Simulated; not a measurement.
# The cost of calculations on C2H2Ga2

C2H2Ga2 has 6 atoms, and is taken here as neutral and with spin multiplicity 3, which need not be its ground state. A run at the r²SCAN-D4/def2-SVP level (102 basis functions) needed 5.1 s, on 2 threads of an Arm Neoverse V1. Every run below took under a minute.

Neighbour distances: Ga–Ga 3.05 Å, Ga–C 2.09 Å, C–C 1.37 Å, C–H 1.09 Å. Single points, computed with an electronic-structure code. Settings: unrestricted. Each one ran with 2 threads of an Arm Neoverse V1.
- r²SCAN-D4 (def2-SVP, 102 functions; no search from other starts): 5.1 s; energy −3926.39955 hartree
- HF (STO-3G, 48 functions): 15 s; energy −3877.86746 hartree

No ratio is drawn from the two times, since the runs differ in settings. ⟨S²⟩ of the unrestricted determinant reaches 3.26, against 2.00 for a pure spin state.

The r²SCAN-D4/def2-SVP run was launched with `dft run input.yaml --threads 2 --pin off --max-ram 4350MiB --events-out events.jsonl --progress --plain --runs-dir runs`.

Times are wall-clock times, each measured once on a shared host, where other jobs can slow it. The times of the program are those of a development build of December 2026. Unless noted, its times include a search for a lower state from other starts. Results belong to these settings; their convergence is not shown here.
